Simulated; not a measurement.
Cu2O3 at 3 levels of theory: results, times and hardware

The system is a crystal of composition Cu2O3. A relaxation of cell and atoms at the r²SCAN+U level (10 atoms, 12×12×8 k mesh) finished in 24 min, on 2 threads of an Arm Neoverse V2.

Starting cell: 10 atoms, space group Fdd2, edges of 6.210, 6.210 and 5.093 Å, angles of 95.2°, 95.2° and 148.2°, 9.77 Å³ per atom. Relaxations of cell and atoms, computed with an electronic-structure code. Settings: no spin polarisation.

Method    Basis        k mesh   Relaxed volume (Å³/atom)  Gap (eV)  Wall time  Hardware                    Notes
PBE       PAW, 420 eV  6×6×4    10.37                     0.22      2.6 min    4 threads, Arm Neoverse N1
PBEsol    PAW, 420 eV  6×6×4    9.74                      0.24      84 s       4 threads, Arm Neoverse N1
r²SCAN+U  PAW, 500 eV  12×12×8  9.89                      0.38      24 min     2 threads, Arm Neoverse V2  U = 4 eV on Cu

No ratio to PBE is drawn for r²SCAN+U, since the runs differ in hardware and settings.

The r²SCAN+U run was launched with:
    dft run input.yaml --threads 2 --pin off --max-ram 5120MiB --backend cpu --events-out ev --progress --plain --runs-dir out

Times are wall-clock times, each measured once on a host shared with other jobs, which makes it rough. The times of the program are those of a development build of December 2026. Gaps are read on the k mesh, which can miss the band edges. The results hold for the settings shown, and need not be converged.
